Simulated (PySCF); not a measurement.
How long does PBE0 take for C2H5LiNS?

C2H5LiNS has 10 atoms, and is taken here with a charge of +1 and with spin multiplicity 1. A run at the PBE0-D3(BJ)/def2-TZVP level (174 basis functions) needed 5.6 s in PySCF, on 1 thread of an AMD EPYC 7B13 (Zen 3).

Neighbour distances include: C–S 1.69 Å, Li–S 2.28 Å, C–N 1.32 Å, C–C 1.49 Å. Single points, computed with PySCF 2.14.0 (with in-house routines). Settings: def2-TZVP (174 functions); density fitting. Each one ran with 1 thread of an AMD EPYC 7B13 (Zen 3).

Method       Energy (hartree)  HOMO–LUMO gap (eV)  Wall time
BLYP-D3(BJ)  −539.53986        3.85                15 s
PBE0-D3(BJ)  −539.27126        5.99                5.6 s

With matching settings and hardware, PBE0-D3(BJ) took about 0.38 times as long as BLYP-D3(BJ). A ratio under one can come from fewer iterations or a quieter host.

Times are wall-clock times, each measured once on a host shared with other jobs, which makes it rough. The results hold for the settings shown, and need not be converged.
